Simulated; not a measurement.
How long does CCSDT(Q) take for TiHCl?

TiHCl has 3 atoms, and is taken here as neutral and with spin multiplicity 3, which need not be its ground state. A run at the CCSDT(Q)/def2-SVP level (54 basis functions) finished in 68 s, on 1 thread of an Arm Neoverse V1.

Neighbour distances: Ti–Cl 2.25 Å, Ti–H 1.81 Å. Single points, run with an electronic-structure code. Settings: def2-SVP (54 functions). Each one ran with 1 thread of an Arm Neoverse V1.

Method    Energy (hartree)  Correlation energy (hartree)  Dipole (D)  Wall time  Notes
PBE       −1309.56708       –                             –           25 s       unrestricted
B97M-V    −1309.66947       –                             –           2.3 min    unrestricted
r²SCAN    −1309.93420       –                             0.15        92 s       unrestricted; also forces
HF        −1308.30505       –                             –           5.0 s      unrestricted
B3LYP     −1310.02716       –                             –           12 s       unrestricted
PBE0      −1309.63998       –                             0.33        18 s       unrestricted; also forces
ωB97M-V   −1309.91250       –                             0.41        79 s       unrestricted; also forces
PBE-QIDH  −1309.32410       –                             –           23 s       14 frozen orbitals; unrestricted
MP2       −1308.62575       −0.32562                      –           13 s       10 frozen orbitals; restricted open-shell
RPA@PBE   −1308.62303       −0.36528                      –           23 s       14 frozen orbitals; unrestricted
CCSD      −1308.50807       −0.20302                      –           19 s       14 frozen orbitals; unrestricted
CCSD(T)   −1308.51239       −0.20734                      –           24 s       14 frozen orbitals; unrestricted; also forces
CCSDT(Q)  −1308.51372       −0.20867                      –           68 s       14 frozen orbitals; unrestricted

No ratio to PBE is drawn for the higher levels, because of different settings or searches for a lower state. CCSDT(Q) lies 1.33 millihartree below CCSD(T).

The CCSDT(Q) run was launched with:
    dft run in.yaml --threads 1 --pin off --events-out ev --progress --plain --max-ram 2393MiB

Each time is the wall time of a single run on a shared host, where other jobs can slow it. The program was a development build of December 2026, and later builds may differ in speed. Unless noted, its times include a search for a lower state from other starts. The results hold for the settings shown, and need not be converged.
